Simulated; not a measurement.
# What BLYP and CCSD(T) cost for C9H21P

C9H21P (SMILES CP(C(C)(C)C)C(C)(C)C) has 31 atoms, and is taken here as neutral and with spin multiplicity 1. A run at the CCSD(T)/def2-TZVPP level (615 basis functions) needed 3.6 min, on one NVIDIA H100 GPU and 4 threads of an AMD EPYC 7R13 (Zen 3). Every run below took under five minutes.

Neighbour distances: C–P 1.84 to 1.89 Å, C–C 1.52 to 1.53 Å, C–H 1.09 to 1.10 Å. Single points, run with an electronic-structure code. Settings: def2-TZVPP (615 functions). Each run used one NVIDIA H100 GPU and 4 threads of an AMD EPYC 7R13 (Zen 3).

| Method | Energy (hartree) | Correlation energy (hartree) | HOMO–LUMO gap (eV) | Dipole (D) | Wall time | Notes |
| --- | --- | --- | --- | --- | --- | --- |
| BLYP-D4 | −696.93015 | – | 5.02 | – | 2.4 s |  |
| revPBE-D4 | −697.01231 | – | 5.17 | – | 2.5 s |  |
| B97M-V | −697.04142 | – | 5.46 | – | 5.5 s |  |
| r²SCAN-D4 | −696.86347 | – | 5.79 | 1.20 | 3.3 s | also forces |
| HSE06-D4 | −696.52757 | – | 6.22 | – | 3.5 s |  |
| LC-ωPBE | −696.78970 | – | 11.67 | – | 3.0 s |  |
| PBE0-D4 | −696.56005 | – | 6.99 | – | 2.5 s |  |
| PBE-QIDH | −696.41069 | – | – | – | 4.2 s | 14 frozen orbitals |
| RPA@PBE | −696.79049 | −2.98554 | – | – | 4.3 s | 14 frozen orbitals |
| CCSD(T) | −695.86536 | −1.95837 | – | – | 3.6 min | 14 frozen orbitals |

No ratio to BLYP-D4 is drawn for the higher levels, because of different settings or a GPU on a shared host.

The CCSD(T) run was launched with `dft run in.yaml --threads 4 --pin off --events-out ev --progress --plain --max-ram 46080MiB --backend cuda --devices 0, --max-vram 37GiB`.

Each time is the wall time of a single run on a shared host, where other jobs can slow it. Other jobs may have used the GPU too. The times of the program are those of a development build of December 2026. Unless noted, its times include a search for a lower state from other starts. Results belong to these settings; their convergence is not shown here.
